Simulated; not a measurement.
How long does CCSD(T) take for BH3OF4?

BH3OF4 has 9 atoms, and is taken here as neutral and with spin multiplicity 1. A run at the CCSD(T)/def2-TZVPP level (228 basis functions) needed 2.0 min, on 8 threads of an Arm Neoverse V1. Every run below took under five minutes.

Neighbour distances: B–F 1.34 to 1.40 Å, B–O 1.66 Å, F–H 0.94 Å, O–H 0.96 to 0.98 Å. No bond of normal length joins BH2OF3 and HF, which come within 1.66 Å. The geometry need not be a minimum. Single points, run with an electronic-structure code. Each run used 8 threads of an Arm Neoverse V1.

Method     Basis                       Energy (hartree)  Correlation energy (hartree)  HOMO–LUMO gap (eV)  Wall time  Notes
BLYP-D4    def2-TZVPP (228 functions)  −501.64496        –                             –                   1.1 s
PBE-D4     def2-TZVPP (228 functions)  −501.19621        –                             –                   1.0 s
B97M-V     def2-TZVPP (228 functions)  −501.53429        –                             –                   3.8 s
r²SCAN-D4  def2-TZVPP (228 functions)  −501.48150        –                             –                   2.1 s
HF         STO-3G (33 functions)       −492.25038        –                             –                   0.10 s
B3LYP-D4   def2-TZVPP (228 functions)  −501.70868        –                             –                   1.2 s
PBE0-D4    def2-TZVPP (228 functions)  −501.20220        –                             11.09               1.3 s
ωB97M-V    def2-TZVPP (228 functions)  −501.56513        –                             –                   3.5 s
PBE-QIDH   def2-TZVPP (228 functions)  −501.14868        –                             –                   2.6 s      6 frozen orbitals
MP2        def2-QZVPP (432 functions)  −501.01847        −1.50774                      –                   9.5 s      6 frozen orbitals
RPA@PBE    def2-TZVPP (228 functions)  −501.48026        −2.06257                      –                   2.7 s      6 frozen orbitals
CCSD(T)    def2-TZVPP (228 functions)  −500.91765        −1.42902                      –                   2.0 min    6 frozen orbitals

With matching settings and hardware, PBE-QIDH/def2-TZVPP took about 2.6 times as long as PBE-D4/def2-TZVPP, RPA@PBE/def2-TZVPP about 2.7 times and CCSD(T)/def2-TZVPP about 120 times. No ratio to PBE-D4/def2-TZVPP is drawn for MP2/def2-QZVPP, since the runs differ in settings.

The CCSD(T)/def2-TZVPP run was launched with:
    dft run in.yaml --threads 8 --pin off --events-out ev --progress --plain --max-ram 19148MiB

Each time is the wall time of a single run on a host shared with other jobs, which makes it rough. The times of the program are those of a development build of December 2026. Unless noted, its times include a search for a lower state from other starts. The results hold for the settings shown, and need not be converged.
